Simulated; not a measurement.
# The cost of calculations on C6H14Cl4In2O2

C6H14Cl4In2O2 has 28 atoms, and is taken here as neutral and with spin multiplicity 1. A run at the CCSD(T)/def2-SVP level (306 basis functions) finished in 31 s, on one NVIDIA H100 GPU and 2 threads of an AMD EPYC 7R13 (Zen 3), building on an earlier run. Every run below took under a minute.

Neighbour distances include: In–In 3.35 Å, In–Cl 2.36 Å, In–O 2.15 Å, C–O 1.45 Å. Single points, computed with an electronic-structure code. Settings: no search from other starts. Hardware for each run: one NVIDIA H100 GPU and 2 threads of an AMD EPYC 7R13 (Zen 3).

| Method | Basis | Energy (hartree) | Correlation energy (hartree) | HOMO–LUMO gap (eV) | Dipole (D) | Wall time | Notes |
| --- | --- | --- | --- | --- | --- | --- | --- |
| PBE-D4 | def2-TZVP (580 functions) | −2607.89676 | – | 3.84 | – | 7.0 s | density fitting; core potential; started from an earlier run |
| r²SCAN-D4 | def2-TZVP (580 functions) | −2608.93201 | – | 4.38 | 0.59 | 9.5 s | density fitting; core potential; started from an earlier run; also forces |
| HF | STO-3G (144 functions) | −13564.96729 | – | 14.99 | – | 2.6 s |  |
| HSE06-D3(BJ)-ATM | STO-3G (144 functions) | −13572.16681 | – | – | 0.69 | 8.0 s | also forces |
| PBE0-D4 | def2-TZVP (580 functions) | −2608.08128 | – | 6.22 | – | 5.0 s | density fitting; core potential; started from an earlier run |
| r²SCANh-D4 | def2-TZVP (580 functions) | −2608.88068 | – | 5.26 | – | 7.0 s | density fitting; core potential; started from an earlier run |
| PBE-QIDH | def2-TZVP (580 functions) | −2607.25377 | – | – | – | 10 s | 36 frozen orbitals; density fitting; core potential; started from an earlier run |
| MP2 | def2-mTZVPP (412 functions) | −2604.20835 | −2.20937 | – | – | 3.9 s | 36 frozen orbitals; density fitting; core potential |
| RPA@PBE | def2-TZVP (580 functions) | −2606.25271 | −4.41277 | – | – | 14 s | 36 frozen orbitals; core potential; started from an earlier run |
| CCSD(T) | def2-SVP (306 functions) | −2603.10510 | −2.13132 | – | – | 31 s | 36 frozen orbitals; core potential; started from an earlier run |

No ratio to PBE-D4/def2-TZVP is drawn for the higher levels, because of different settings or a start from an earlier run.

The CCSD(T)/def2-SVP run was launched with `dft run in.yaml --threads 2 --pin off --events-out ev --progress --plain --max-ram 32768MiB --backend cuda --devices 0, --max-vram 18GiB`.

Times are wall-clock times, each measured once on a shared host, where other jobs can slow it. Other jobs may have used the GPU too. The times of the program are those of a development build of December 2026. The results hold for the settings shown, and need not be converged.
